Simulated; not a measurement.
# CrHOCl5 at 2 levels of theory: results, times and hardware

CrHOCl5 has 8 atoms, and is taken here with a charge of −3 and with spin multiplicity 6, which need not be its ground state. A run at the r²SCAN-D4/def2-TZVPD level (327 basis functions) took 3.9 min, on 4 threads of an Arm Neoverse N1, building on an earlier run.

Neighbour distances: Cr–Cl 2.45 to 2.50 Å, Cr–O 1.92 Å, O–H 0.98 Å. No bond of normal length joins CrHOCl3, Cl and Cl, which come within 20.68 Å. Single points, computed with an electronic-structure code. Settings: def2-TZVPD (327 functions); unrestricted; no search from other starts. Each run used 4 threads of an Arm Neoverse N1.

| Method | Energy (hartree) | Wall time | Notes |
| --- | --- | --- | --- |
| PBE-D4 | −3420.47411 | 95 s |  |
| r²SCAN-D4 | −3421.50500 | 3.9 min | started from an earlier run |

No ratio is drawn from the two times, since the runs differ in settings. The highest filled level lies above zero in at least one run, where the extra charge is then held only by the finite basis.

The r²SCAN-D4 run was launched with `dft run in.yaml --threads 4 --pin off --events-out ev --progress --plain --max-ram 8704MiB`.

Times are wall-clock times, each measured once on a host shared with other jobs, which makes it rough. The program was a development build of December 2026, and later builds may differ in speed. The results hold for the settings shown, and need not be converged.
